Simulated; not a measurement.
# BSnH2Cl: results and run times by method

BSnH2Cl (SMILES Cl[BH][SnH]) has 5 atoms, and is taken here as neutral and with spin multiplicity 1. A run at the CCSD(T)/def2-TZVPP level (151 basis functions) finished in 77 s, on 1 thread of an Intel Xeon at 2.5 GHz (Skylake/Cascade Lake).

Neighbour distances: B–Sn 2.29 Å, B–Cl 1.76 Å, Sn–H 1.78 Å, B–H 1.21 Å. Single points, run with an electronic-structure code. Settings: core potential. Each run used 1 thread of an Intel Xeon at 2.5 GHz (Skylake/Cascade Lake).

| Method | Basis | Energy (hartree) | Correlation energy (hartree) | HOMO–LUMO gap (eV) | Dipole (D) | Wall time | Notes |
| --- | --- | --- | --- | --- | --- | --- | --- |
| PBE0 | def2-TZVPD (157 functions) | −700.37627 | – | 3.38 | 1.09 | 9.9 s | also forces |
| CCSD(T) | def2-TZVPP (151 functions) | −699.35589 | −0.64492 | – | – | 77 s | 10 frozen orbitals |

No cost ratio is given, since the runs differ in settings.

Another geometry was used too. Neighbour distances: B–Sn 2.40 Å, B–Cl 1.69 Å, Sn–H 1.79 Å, B–H 1.18 Å. Single point, run with an electronic-structure code. Settings: def2-SVP (68 functions); no search from other starts; core potential. r²SCAN-D4 took 2.7 s on 1 thread of an Intel Xeon at 2.5 GHz (Skylake/Cascade Lake). Result: energy −700.39335 hartree, HOMO–LUMO gap 1.78 eV.

The CCSD(T)/def2-TZVPP run was launched with `dft run input.yaml --threads 1 --pin off --max-ram 2610MiB --events-out events.jsonl --progress --plain --runs-dir runs`.

Times are wall-clock times, each measured once on a host shared with other jobs, which makes it rough. The program was a development build of December 2026, and later builds may differ in speed. Unless noted, its times include a search for a lower state from other starts. The results hold for the settings shown, and need not be converged.
